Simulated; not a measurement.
How long does PBE0 take for C3H7GeO?

C3H7GeO (SMILES [OH][Ge]1[CH2]C[CH2]1) has 12 atoms, and is taken here as neutral and with spin multiplicity 2. A run at the PBE0-D4/def2-TZVP level (214 basis functions) needed 7.2 s, on 2 threads of an Intel Xeon Platinum 8488C (Sapphire Rapids). Every run below took under ten seconds.

Neighbour distances include: Ge–O 1.80 Å, Ge–C 2.08 to 2.12 Å, C–C 1.52 Å, O–H 0.95 Å. Single points, computed with an electronic-structure code. Settings: unrestricted. Each one ran with 2 threads of an Intel Xeon Platinum 8488C (Sapphire Rapids).

Method     Basis                     Energy (hartree)  Wall time  Notes
r²SCAN-D4  def2-SVP (123 functions)  −2270.19949       3.3 s      no search from other starts
HF         STO-3G (45 functions)     −2241.83396       0.36 s

No ratio is drawn from the two times, since the runs differ in settings.

Another geometry was used too. Neighbour distances include: Ge–O 1.80 Å, Ge–C 1.99 to 2.02 Å, C–C 1.54 to 1.55 Å, O–H 0.96 Å. Single point, computed with an electronic-structure code. Settings: def2-TZVP (214 functions); unrestricted. PBE0-D4 took 7.2 s on 2 threads of an Intel Xeon Platinum 8488C (Sapphire Rapids). Result: energy −2270.32828 hartree.

The PBE0-D4/def2-TZVP run was launched with:
    dft run input.yaml --threads 2 --pin off --max-ram 4350MiB --events-out events.jsonl --progress --plain --runs-dir runs

Times are wall-clock times, each measured once on a host shared with other jobs, which makes it rough. The times of the program are those of a development build of December 2026. Unless noted, its times include a search for a lower state from other starts. Results belong to these settings; their convergence is not shown here.
